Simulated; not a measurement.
# Li2ZrO3 at 2 levels of theory: results, times and hardware

The system is a crystal of composition Li2ZrO3. A relaxation of cell and atoms at the r²SCAN+rVV10 level (6 atoms, 10×10×10 k mesh) finished in 2.8 min, on 2 threads of an Arm Neoverse V2.

Starting cell: 6 atoms, space group Immm, edges of 5.258 Å, angles of 133.4°, 59.3° and 145.4°, 9.91 Å³ per atom. Relaxation of cell and atoms, computed with an electronic-structure code. Further output: fields on a grid. Settings: plane waves to 500 eV with PAW; a 10×10×10 k mesh; no spin polarisation. r²SCAN+rVV10 took 2.8 min on 2 threads of an Arm Neoverse V2. Result: relaxed volume 9.90 Å³/atom, gap 4.21 eV.

Starting cell: 6 atoms, space group Immm, edges of 6.221 Å, angles of 141.1°, 112.8° and 80.5°, 22.59 Å³ per atom. Relaxation of cell and atoms, run with an electronic-structure code. Settings: plane waves to 420 eV with PAW; an 8×8×8 k mesh; no spin polarisation. PBE took 14 min on 1 thread of an Intel Xeon Platinum 8259CL (Cascade Lake). Result: relaxed volume 26.63 Å³/atom, gap 1.07 eV.

The r²SCAN+rVV10 run was launched with `dft run input.yaml --threads 2 --pin off --max-ram 2211MiB --backend cpu --events-out ev --progress --plain --runs-dir out`.

Each time is the wall time of a single run on a shared host, where other jobs can slow it. The times of the program are those of a development build of December 2026. Gaps are read on the k mesh, which can miss the band edges. Results belong to these settings; their convergence is not shown here.
